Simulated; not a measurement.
# How long does r²SCAN take for CH2AlKSi?

CH2AlKSi has 6 atoms, and is taken here as neutral and with spin multiplicity 1. A run at the r²SCAN-D4/def2-SVP level (84 basis functions) took 1.0 s, on 2 threads of an Intel Xeon Platinum 8581C (Emerald Rapids). Every run below took under ten seconds.

Neighbour distances include: K–Si 3.32 Å, Al–Si 2.46 Å, K–C 2.66 Å, Si–C 1.73 Å. No bond of normal length joins CHAlKSi and H, which come within 2.03 Å. Single points, computed with an electronic-structure code. Each run used 2 threads of an Intel Xeon Platinum 8581C (Emerald Rapids).
- r²SCAN-D4 (def2-SVP, 84 functions; no search from other starts): 1.0 s; energy −1170.64858 hartree
- HF (STO-3G, 38 functions): 0.12 s; energy −1155.98089 hartree

No ratio is drawn from the two times, since the runs differ in settings.

The r²SCAN-D4/def2-SVP run was launched with `dft run input.yaml --threads 2 --pin off --max-ram 4350MiB --events-out events.jsonl --progress --plain --runs-dir runs`.

Times are wall-clock times, each measured once on a host shared with other jobs, which makes it rough. The times of the program are those of a development build of December 2026. Unless noted, its times include a search for a lower state from other starts. Results belong to these settings; their convergence is not shown here.
